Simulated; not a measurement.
CH5GaO at 12 levels of theory: results, times and hardware

CH5GaO has 8 atoms, and is taken here as neutral and with spin multiplicity 1. A run at the CCSD(T)/def2-TZVPP level (180 basis functions) finished in 45 s, on 2 threads of an Intel Xeon Platinum 8259CL (Cascade Lake).

Neighbour distances: Ga–O 1.64 Å, Ga–H 1.52 Å, C–H 1.09 Å. No bond of normal length joins GaHO and CH4, which come within 2.89 Å. Single points, run with an electronic-structure code. Each run used 2 threads of an Intel Xeon Platinum 8259CL (Cascade Lake).

Method     Basis                       Energy (hartree)  Correlation energy (hartree)  HOMO–LUMO gap (eV)  Wall time  Notes
BLYP-D4    def2-TZVPP (180 functions)  −2041.26133       –                             –                   2.1 s
PBE-D4     def2-TZVPP (180 functions)  −2040.78507       –                             –                   2.0 s
B97M-V     def2-TZVPP (180 functions)  −2040.81855       –                             –                   7.0 s
r²SCAN-D4  def2-TZVPP (180 functions)  −2041.13537       –                             –                   3.3 s
HF         STO-3G (33 functions)       −2014.99921       –                             –                   0.20 s
B3LYP-D4   def2-TZVPP (180 functions)  −2041.27437       –                             –                   2.9 s
PBE0-D4    def2-TZVPP (180 functions)  −2040.81879       –                             6.51                2.8 s
ωB97M-V    def2-TZVPP (180 functions)  −2041.04273       –                             –                   7.5 s
B2PLYP     def2-TZVPP (180 functions)  −2040.76004       –                             –                   7.5 s      11 frozen orbitals
MP2        def2-QZVPP (353 functions)  −2039.89262       −0.96226                      –                   21 s       11 frozen orbitals
RPA@PBE    def2-TZVPP (180 functions)  −2039.90607       −1.08273                      –                   6.0 s      11 frozen orbitals
CCSD(T)    def2-TZVPP (180 functions)  −2039.60378       −0.72094                      –                   45 s       11 frozen orbitals

With matching settings and hardware, B2PLYP/def2-TZVPP took about 3.7 times as long as PBE-D4/def2-TZVPP, RPA@PBE/def2-TZVPP about 3.0 times and CCSD(T)/def2-TZVPP about 22 times. No ratio to PBE-D4/def2-TZVPP is drawn for MP2/def2-QZVPP, since the runs differ in settings.

The CCSD(T)/def2-TZVPP run was launched with:
    dft run in.yaml --threads 2 --pin off --events-out ev --progress --plain --max-ram 4352MiB

Times are wall-clock times, each measured once on a host shared with other jobs, which makes it rough. The times of the program are those of a development build of December 2026. Unless noted, its times include a search for a lower state from other starts. Results belong to these settings; their convergence is not shown here.
